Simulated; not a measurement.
# What r²SCAN and CCSD(T) cost for C4H4BrF3

C4H4BrF3 (SMILES FC(F)(F)CC=CBr) has 12 atoms, and is taken here as neutral and with spin multiplicity 1. A run at the CCSD(T)/def2-SVP level (150 basis functions) finished in 65 s, on 4 threads of an Arm Neoverse V1. Every run below took under five minutes.

Neighbour distances: C–Br 1.89 Å, C–F 1.34 to 1.35 Å, C–C 1.33 to 1.52 Å, C–H 1.09 to 1.10 Å. Single points, computed with an electronic-structure code. Hardware for each run: 4 threads of an Arm Neoverse V1.
- MP2 (def2-TZVPP, 321 functions; 16 frozen orbitals): 12 s; energy −3026.38212 hartree, correlation energy −1.66235 hartree
- CCSD(T) (def2-SVP, 150 functions; 16 frozen orbitals): 65 s; energy −3025.24319 hartree, correlation energy −1.38616 hartree

No ratio is drawn from the two times, since the runs differ in settings.

Another geometry was used too. Neighbour distances: C–Br 1.88 Å, C–F 1.34 Å, C–C 1.32 to 1.52 Å, C–H 1.08 to 1.09 Å. Single point, run with an electronic-structure code. Settings: def2-SVP (150 functions); no search from other starts. r²SCAN-D4 took 2.2 s on 4 threads of an Arm Neoverse V1. Result: energy −3027.63303 hartree.

The CCSD(T)/def2-SVP run was launched with `dft run input.yaml --threads 4 --pin off --max-ram 7830MiB --events-out events.jsonl --progress --plain --runs-dir runs`.

Times are wall-clock times, each measured once on a shared host, where other jobs can slow it. The program was a development build of December 2026, and later builds may differ in speed. Unless noted, its times include a search for a lower state from other starts. Results belong to these settings; their convergence is not shown here.
